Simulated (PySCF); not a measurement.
# C4H4O at 2 levels of theory: results, times and hardware

C4H4O (SMILES C[C]1C=C1[O-]) has 9 atoms, and is taken here with a charge of −1 and with spin multiplicity 2. A run at the ωB97X-D3(BJ)/ma-def2-TZVP level (199 basis functions) took 15 s in PySCF, on 1 thread of an Arm Neoverse V2. Every run below took under a minute.

Neighbour distances: C–O 1.24 Å, C–C 1.41 to 1.49 Å, C–H 1.10 to 1.12 Å. Single points, computed with PySCF 2.14.0 (with in-house routines). Settings: unrestricted; density fitting. Each run used 1 thread of an Arm Neoverse V2.
- M06-2X (6-31+G*, 98 functions): 16 s; energy −229.85652 hartree
- ωB97X-D3(BJ) (ma-def2-TZVP, 199 functions; continuum solvent, acetonitrile): 15 s; energy −230.21954 hartree

No ratio is drawn from the two times, since the runs differ in settings. The highest filled level lies above zero in at least one run, where the extra charge is then held only by the finite basis.

Each time is the wall time of a single run on a host shared with other jobs, which makes it rough. Results belong to these settings; their convergence is not shown here.
